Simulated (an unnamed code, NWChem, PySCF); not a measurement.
Timings for C6H6: PBE, CCSD(T) and more

C6H6 has 12 atoms, and is taken here as neutral and with spin multiplicity 1. A run at the CCSD(T)/cc-pVQZ level (510 basis functions) finished in 36 s in the unnamed code, on one NVIDIA H100 GPU and 2 threads of an AMD EPYC 7R13 (Zen 3).

Neighbour distances: C–C 1.40 Å, C–H 1.09 Å. Single points, computed with the unnamed code.

Method          Basis                    Energy (hartree)  Correlation energy (hartree)  HOMO–LUMO gap (eV)  Wall time  Hardware                                            Notes
PBE             cc-pVQZ (510 functions)  −232.03190        –                             5.14                2.7 s      1 × NVIDIA H100 + 2 threads, AMD EPYC 7R13 (Zen 3)
B97M-V          cc-pVQZ (510 functions)  −232.35762        –                             –                   3.6 s      1 × NVIDIA H100 + 2 threads, AMD EPYC 7R13 (Zen 3)
r²SCAN          cc-pVQZ (510 functions)  −232.20177        –                             –                   3.1 s      1 × NVIDIA H100 + 2 threads, AMD EPYC 7R13 (Zen 3)
HF              cc-pVTZ (264 functions)  −230.78167        –                             –                   48 s       1 thread, AMD EPYC 7R13 (Zen 3)                     unrestricted
B3LYP           cc-pVQZ (510 functions)  −232.34981        –                             –                   2.9 s      1 × NVIDIA H100 + 2 threads, AMD EPYC 7R13 (Zen 3)
PBE0            cc-pVQZ (510 functions)  −232.05602        –                             7.05                2.8 s      1 × NVIDIA H100 + 2 threads, AMD EPYC 7R13 (Zen 3)
ωB97M-V         cc-pVQZ (510 functions)  −232.23757        –                             11.16               3.8 s      1 × NVIDIA H100 + 2 threads, AMD EPYC 7R13 (Zen 3)
B2PLYP          cc-pVQZ (510 functions)  −232.14857        –                             –                   4.7 s      1 × NVIDIA H100 + 2 threads, AMD EPYC 7R13 (Zen 3)  6 frozen orbitals
RPA@PBE         cc-pVQZ (510 functions)  −232.36824        −1.62678                      –                   5.5 s      1 × NVIDIA H100 + 2 threads, AMD EPYC 7R13 (Zen 3)  6 frozen orbitals
SC-NEVPT2(8,8)  cc-pVDZ (114 functions)  −231.49763        –                             –                   6.0 s      1 × NVIDIA H100 + 2 threads, AMD EPYC 7R13 (Zen 3)  frozen core
CCSD(T)         cc-pVQZ (510 functions)  −231.87172        −1.07873                      –                   36 s       1 × NVIDIA H100 + 2 threads, AMD EPYC 7R13 (Zen 3)  6 frozen orbitals
CCSDT(Q)        cc-pVDZ (114 functions)  −231.58418        −0.86221                      –                   2.9 min    1 × NVIDIA H100 + 2 threads, AMD EPYC 7R13 (Zen 3)  6 frozen orbitals

No ratio to PBE/cc-pVQZ is drawn for the higher levels, because of different settings or a GPU on a shared host. ⟨S²⟩ of the unrestricted determinant reaches 0.44, against 0.00 for a pure spin state. A busy host probably lengthened the run of CCSD(T)/cc-pVQZ.

Another geometry was used too. Neighbour distances: C–C 1.39 Å, C–H 1.08 Å. Single points with forces, computed with PySCF 2.14.0. Hardware for each run: 1 thread of an Intel Xeon at 2.7 GHz.

Method  Basis                      Energy (hartree)  Correlation energy (hartree)  HOMO–LUMO gap (eV)  Notes
BP86    def2-SVP (114 functions)   −232.07264        –                             5.29
HF      def2-SVP (114 functions)   −230.53602        –                             12.90
PBE0    def2-SVP (114 functions)   −231.80148        –                             7.24
MP2     def2-SVPD (168 functions)  −231.35253        −0.81238                      –                   6 frozen orbitals

Neighbour distances at the start: C–C 1.40 Å, C–H 1.10 Å. Geometry optimisations, computed with the unnamed code.

Method     Basis                       Energy (hartree)  Wall time  Hardware
LDA        def2-SVP (114 functions)    −229.92074        3.3 s      4 threads, Intel Xeon Platinum 8488C (Sapphire Rapids)
r²SCAN-D4  def2-TZVPP (270 functions)  −232.19466        21 s       4 threads, Arm Neoverse V2
B3LYP-D4   def2-TZVPP (270 functions)  −232.35737        19 s       4 threads, Arm Neoverse V2

No ratio to LDA/def2-SVP is drawn for r²SCAN-D4/def2-TZVPP or B3LYP-D4/def2-TZVPP, since the runs differ in hardware and settings.

Neighbour distances: C–C 1.39 Å, C–H 1.08 Å. Single points with forces, run with NWChem 7.3.0. Settings: def2-SVP (114 functions). Each run used 1 thread of an Intel Xeon 6975P-C (Granite Rapids).

Method  Energy (hartree)  Correlation energy (hartree)  HOMO–LUMO gap (eV)  Notes
PBE     −231.77112        –                             5.29
HF      −230.53602        –                             12.90
B3LYP   −232.08366        –                             –
MP2     −231.31529        −0.77927                      –                   6 frozen orbitals

At the same numerical settings on the same kind of machine, B3LYP took about as long as PBE. No ratio to PBE is drawn for MP2, since the runs differ in settings.

The CCSD(T)/cc-pVQZ run was launched with:
    dft run in.yaml --threads 2 --pin off --events-out ev --progress --plain --max-ram 49920MiB --backend cuda --devices 0, --max-vram 37GiB

Times are wall-clock times, each measured once on a host shared with other jobs, which makes it rough. Other jobs may have used the GPU too. The times of the unnamed code are those of a development build of December 2026. Unless noted, its times include a search for a lower state from other starts. Results belong to these settings; their convergence is not shown here.
